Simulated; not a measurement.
# How long does HSE06 take for Cd16Si16AsP31?

The system is a supercell of composition Cd16Si16AsP31. A run at the HSE06 level (64 atoms, 1×1×1 shifted k mesh) finished in 20 s, on one NVIDIA GB200 GPU and 8 threads of an Arm Neoverse V2.

Cell: 64 atoms, edges of 11.289, 11.289 and 10.501 Å, angles of 90°, 20.91 Å³ per atom. Single points with forces, populations and analysis of states, computed with an electronic-structure code. Settings: a 1×1×1 shifted k mesh; no spin polarisation; symmetry off. Each run used one NVIDIA GB200 GPU and 8 threads of an Arm Neoverse V2.
- r²SCAN (plane waves to 500 eV with PAW): 4.2 s; gap 2.21 eV, largest force 0.212 eV/Å
- HSE06 (plane waves to 420 eV with PAW): 20 s; gap 2.66 eV, largest force 0.250 eV/Å

No cost ratio is given, since the runs differ in settings.

The HSE06 run was launched with `dft run in.yaml --threads 8 --pin off --max-ram 118750MiB --runs-dir r --events-out ev --progress --plain --backend cuda --devices 0, --max-vram 170GiB`.

Times are wall-clock times, each measured once on a host shared with other jobs, which makes it rough. Other jobs may have used the GPU too. The times of the program are those of a development build of December 2026. Gaps lie between the cell's highest filled and lowest empty level on the k mesh. Results belong to these settings; their convergence is not shown here.
